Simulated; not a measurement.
# Timings for B4F2: PBE, CCSD(T) and more

B4F2 has 6 atoms, and is taken here as neutral and with spin multiplicity 1. A run at the CCSD(T)/def2-TZVPP level (186 basis functions) took 42 s, on 4 threads of an Arm Neoverse V2, building on an earlier run. Every run below took under a minute.

Neighbour distances: B–F 1.31 Å, B–B 1.53 to 1.76 Å. Single points, run with an electronic-structure code. Settings: no search from other starts; started from an earlier run. Each one ran with 4 threads of an Arm Neoverse V2.

| Method | Basis | Energy (hartree) | Correlation energy (hartree) | HOMO–LUMO gap (eV) | Wall time | Notes |
| --- | --- | --- | --- | --- | --- | --- |
| LDA | def2-TZVP (186 functions) | −296.80550 | – | 1.14 | 0.75 s |  |
| PBE-D4 | def2-TZVP (186 functions) | −298.82716 | – | 1.19 | 1.2 s |  |
| r²SCAN-D4 | def2-TZVP (186 functions) | −299.01813 | – | 1.45 | 2.5 s |  |
| HF | def2-TZVP (186 functions) | −297.66478 | – | 9.30 | 0.80 s |  |
| CAM-B3LYP-D4 | def2-TZVP (186 functions) | −299.03814 | – | 5.64 | 1.9 s |  |
| r²SCAN0-D4 | def2-TZVP (186 functions) | −298.97819 | – | 3.34 | 2.9 s |  |
| r²SCANh-D4 | def2-TZVP (186 functions) | −299.00162 | – | 2.20 | 2.9 s |  |
| PBE-QIDH | def2-TZVP (186 functions) | −298.77922 | – | – | 3.0 s | 6 frozen orbitals |
| MP2 | def2-TZVP (186 functions) | −298.53109 | −0.86631 | – | 1.6 s | 6 frozen orbitals |
| RPA@PBE | def2-TZVP (186 functions) | −298.95790 | −1.35728 | – | 3.1 s | 6 frozen orbitals |
| CCSD(T) | def2-TZVPP (186 functions) | −298.58817 | −0.92339 | – | 42 s | 6 frozen orbitals |

No ratio to PBE-D4/def2-TZVP is drawn for the higher levels, because of different settings or a start from an earlier run.

The CCSD(T)/def2-TZVPP run was launched with `dft run in.yaml --threads 4 --pin off --events-out ev --progress --plain --max-ram 3916MiB`.

Each time is the wall time of a single run on a shared host, where other jobs can slow it. The times of the program are those of a development build of December 2026. The results hold for the settings shown, and need not be converged.
